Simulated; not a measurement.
# AlSiNH8O3 at 2 levels of theory: results, times and hardware

AlSiNH8O3 (SMILES [NH3+][SiH](O)[O][AlH2-][OH]) has 14 atoms, and is taken here as neutral and with spin multiplicity 1. A run at the r²SCAN-D4/def2-SVP level (132 basis functions) took 3.6 s, on 2 threads of an Arm Neoverse V1.

Neighbour distances include: Si–O 1.55 to 1.62 Å, Al–O 1.66 to 1.83 Å, Si–N 1.88 Å, Si–H 1.45 Å. Single points, run with an electronic-structure code. Hardware for each run: 2 threads of an Arm Neoverse V1.

| Method | Basis | Energy (hartree) | HOMO–LUMO gap (eV) | Wall time | Notes |
| --- | --- | --- | --- | --- | --- |
| r²SCAN-D4 | def2-SVP (132 functions) | −816.76193 | 5.61 | 3.6 s | no search from other starts |
| HF | STO-3G (46 functions) | −804.55915 | – | 0.28 s |  |

No cost ratio is given, since the runs differ in settings.

The r²SCAN-D4/def2-SVP run was launched with `dft run input.yaml --threads 2 --pin off --max-ram 6090MiB --events-out events.jsonl --progress --plain --runs-dir runs`.

Times are wall-clock times, each measured once on a host shared with other jobs, which makes it rough. The times of the program are those of a development build of December 2026. Unless noted, its times include a search for a lower state from other starts. The results hold for the settings shown, and need not be converged.
